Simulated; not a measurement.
# C6Ge: results and run times by method

C6Ge has 7 atoms, and is taken here with a charge of +1 and with spin multiplicity 2. A run at the CCSD(T)/def2-SVP level (116 basis functions) finished in 47 s, on 4 threads of an Arm Neoverse V1, building on an earlier run.

Neighbour distances: Ge–C 1.98 to 2.00 Å, C–C 1.27 to 1.33 Å. Single points, computed with an electronic-structure code. Settings: unrestricted; no search from other starts; started from an earlier run. Each one ran with 4 threads of an Arm Neoverse V1.

| Method | Basis | Energy (hartree) | Correlation energy (hartree) | Wall time | Notes |
| --- | --- | --- | --- | --- | --- |
| PBE-D4 | def2-TZVP (234 functions) | −2304.52547 | – | 4.8 s | also forces |
| r²SCAN-D4 | def2-TZVP (234 functions) | −2304.96150 | – | 11 s |  |
| BHLYP-D4 | def2-TZVP (234 functions) | −2304.93242 | – | 14 s |  |
| PBE0-D4 | def2-TZVP (234 functions) | −2304.55422 | – | 12 s |  |
| B2PLYP | def2-TZVP (234 functions) | −2304.53705 | – | 12 s | 15 frozen orbitals |
| CCSD(T) | def2-SVP (116 functions) | −2302.49193 | −0.95258 | 47 s | 15 frozen orbitals |

No ratio to PBE-D4/def2-TZVP is drawn for the higher levels, since the runs differ in settings. ⟨S²⟩ of the unrestricted determinant reaches 2.12, against 0.75 for a pure spin state. The T1 diagnostic reaches 0.067, so coupled cluster is less dependable here than usual.

The CCSD(T)/def2-SVP run was launched with `dft run in.yaml --threads 4 --pin off --events-out ev --progress --plain --max-ram 4787MiB`.

Each time is the wall time of a single run on a host shared with other jobs, which makes it rough. The times of the program are those of a development build of December 2026. Results belong to these settings; their convergence is not shown here.
